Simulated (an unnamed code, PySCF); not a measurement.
# C3H2FNO at 4 levels of theory: results, times and hardware

C3H2FNO (SMILES Fc1ccno1) has 8 atoms, and is taken here as neutral and with spin multiplicity 1. An NMR calculation at the PBE0/6-31G* level (88 basis functions) took 4.7 s in PySCF, on 1 thread of an Arm Neoverse V1.

Neighbour distances include: C–F 1.32 Å, N–O 1.35 Å, C–O 1.33 Å, C–N 1.30 Å. NMR calculations, computed with PySCF 2.14.0 (with in-house routines). Settings: density fitting. Hardware for each run: 1 thread of an Arm Neoverse V1.
- BP86 (def2-SVPD, 142 functions; continuum solvent, dichloromethane; also field gradients): 8.9 s; mean C shielding 59.4 ppm, mean H shielding 24.79 ppm, HOMO–LUMO gap 5.16 eV
- OPBE (pcJ-1, 182 functions): 15 s; mean C shielding 51.5 ppm, mean H shielding 24.88 ppm, HOMO–LUMO gap 5.32 eV
- PBE0 (6-31G*, 88 functions): 4.7 s; mean C shielding 66.1 ppm, mean H shielding 25.86 ppm, HOMO–LUMO gap 7.48 eV

No ratio to BP86/def2-SVPD is drawn for PBE0/6-31G*, since the runs differ in settings.

Neighbour distances include: C–F 1.32 Å, N–O 1.35 Å, C–O 1.33 Å, C–N 1.30 Å. Single point, run with the unnamed code. Settings: def2-SVP (94 functions); no search from other starts. r²SCAN-D4 result: energy −344.83446 hartree.

The r²SCAN-D4/def2-SVP run was launched with `dft run input.yaml --threads 2 --pin off --max-ram 4350MiB --events-out events.jsonl --progress --plain --runs-dir runs`.

Each time is the wall time of a single run on a host shared with other jobs, which makes it rough. The results hold for the settings shown, and need not be converged.
